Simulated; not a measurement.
# What ωB97X-V and PBE0 cost for C2H4BBr

C2H4BBr has 8 atoms, and is taken here with a charge of +1 and with spin multiplicity 2. A run at the PBE0/def2-TZVPD level (204 basis functions) needed 42 s, on 2 threads of an Arm Neoverse V1. Every run below took under a minute.

Neighbour distances include: B–Br 1.91 Å, C–C 1.34 Å, B–C 1.53 Å, C–H 1.09 Å. Single point, run with an electronic-structure code. Settings: def2-SVP (94 functions); restricted open-shell. ωB97X-V took 19 s on 2 threads of an Intel Xeon Platinum 8259CL (Cascade Lake). Result: energy −2676.59282 hartree.

Another geometry was used too. Neighbour distances include: B–Br 1.93 Å, C–C 1.35 Å, B–C 1.53 Å, C–H 1.09 Å. Single point, run with an electronic-structure code. Settings: def2-TZVPD (204 functions); unrestricted. PBE0 took 42 s on 2 threads of an Arm Neoverse V1. Result: energy −2676.85804 hartree.

The PBE0/def2-TZVPD run was launched with `dft run input.yaml --threads 2 --pin off --max-ram 4350MiB --events-out events.jsonl --progress --plain --runs-dir runs`.

Times are wall-clock times, each measured once on a host shared with other jobs, which makes it rough. The program was a development build of December 2026, and later builds may differ in speed. Unless noted, its times include a search for a lower state from other starts. Results belong to these settings; their convergence is not shown here.
